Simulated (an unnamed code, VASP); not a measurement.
In6P6 at 3 levels of theory: results, times and hardware

The system is a slab of composition In6P6. A run at the HSE06 level (12 atoms, 4×3×1 k mesh) took 3.6 min in the unnamed code, on 7 threads of an Arm Neoverse V2.

Cell: 12 atoms, edges of 4.156, 5.878 and 23.391 Å, angles of 90°. Single points with forces, populations and analysis of states, computed with the unnamed code. Settings: a 4×3×1 k mesh; no spin polarisation. Each run used 7 threads of an Arm Neoverse V2.

Method  Basis        Gap (eV)  Largest force (eV/Å)  Wall time
r²SCAN  PAW, 500 eV  1.49      0.109                 15 s
HSE06   PAW, 420 eV  1.85      0.114                 3.6 min

No ratio is drawn from the two times, since the runs differ in settings.

The cell is the same as above. Single points with forces and stress, run with VASP 6.6.1. Settings: no spin polarisation. Each run used 1 MPI rank on an Intel Xeon.

Method  Basis                  k mesh  Gap (eV)  Largest force (eV/Å)
PBEsol  PAW (In_d, P), 400 eV  6×4×1   1.07      0.024
r²SCAN  PAW (In_d, P), 440 eV  4×3×1   1.49      0.113

r²SCAN includes a first step with PBE.

Another structure of this composition, at the start: 12 atoms, edges of 4.177, 5.907 and 24.443 Å, angles of 90°. Relaxation of the atoms, run with the unnamed code. Further output: fields on a grid. Settings: plane waves to 500 eV with PAW (an earlier set); a 6×6×1 k mesh; no spin polarisation. r²SCAN took 3.0 min on 4 threads of an Intel Xeon Platinum 8488C (Sapphire Rapids). Result: gap 1.43 eV.

The HSE06 run was launched with:
    dft run in.yaml --threads 7 --pin off --max-ram 26600MiB --runs-dir r --events-out ev --progress --plain

Each time is the wall time of a single run on a shared host, where other jobs can slow it. The times of the unnamed code are those of a development build of December 2026. Gaps lie between the cell's highest filled and lowest empty level on the k mesh. Results belong to these settings; their convergence is not shown here.
